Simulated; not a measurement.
# SeS3 at 2 levels of theory: results, times and hardware

SeS3 has 4 atoms, and is taken here with a charge of −1 and with spin multiplicity 4, which need not be its ground state. A run at the B3LYP5/def2-SVPD level (122 basis functions) finished in 3.7 s, on 2 threads of an Intel Xeon 6975P-C (Granite Rapids). Every run below took under a minute.

Neighbour distances at the start: Se–S 2.13 to 2.32 Å, S–S 2.01 Å. Geometry optimisation, computed with an electronic-structure code. Settings: def2-SVPD (122 functions); unrestricted; no search from other starts. r²SCAN-D4 took 43 s on 2 threads of an Intel Xeon 6975P-C (Granite Rapids). Result: energy −3595.47649 hartree.

The geometry is the same as at the start above. Single point with forces, run with an electronic-structure code. Settings: def2-SVPD (122 functions); unrestricted; no search from other starts. B3LYP5 took 3.7 s on 2 threads of an Intel Xeon 6975P-C (Granite Rapids). Result: energy −3595.26420 hartree.

The B3LYP5 run was launched with `dft run in.yaml --threads 2 --pin off --events-out ev --progress --plain --max-ram 4352MiB`.

Each time is the wall time of a single run on a host shared with other jobs, which makes it rough. The program was a development build of December 2026, and later builds may differ in speed. The results hold for the settings shown, and need not be converged.
